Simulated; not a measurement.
# The cost of calculations on BHCl3

BHCl3 has 5 atoms, and is taken here as neutral and with spin multiplicity 2. A geometry optimisation at the PBE0/def2-SVP level (73 basis functions) took 69 s, on 2 threads of an Arm Neoverse V1. Every run below took under five minutes.

Neighbour distances at the start: B–Cl 1.72 Å, Cl–H 1.34 Å. No bond of normal length joins BCl2 and HCl, which come within 2.38 Å. Geometry optimisation, run with an electronic-structure code. Settings: def2-SVP (73 functions); unrestricted. PBE0 took 69 s on 2 threads of an Arm Neoverse V1. Result: energy −1405.15042 hartree, dipole 0.73 D.

Neighbour distances at the start: B–Cl 1.74 Å, Cl–H 1.34 Å. No bond of normal length joins BCl2 and HCl, which come within 2.38 Å. Geometry optimisation, computed with an electronic-structure code. Settings: def2-SVP (73 functions); unrestricted. revPBE took 20 s on 2 threads of an Arm Neoverse V1. Result: energy −1405.35452 hartree, dipole 2.76 D.

The PBE0 run was launched with `dft run input.yaml --threads 2 --pin off --max-ram 3072MiB --backend cpu --events-out ev --progress --plain --runs-dir out`.

Times are wall-clock times, each measured once on a host shared with other jobs, which makes it rough. The program was a development build of December 2026, and later builds may differ in speed. Unless noted, its times include a search for a lower state from other starts. The results hold for the settings shown, and need not be converged.
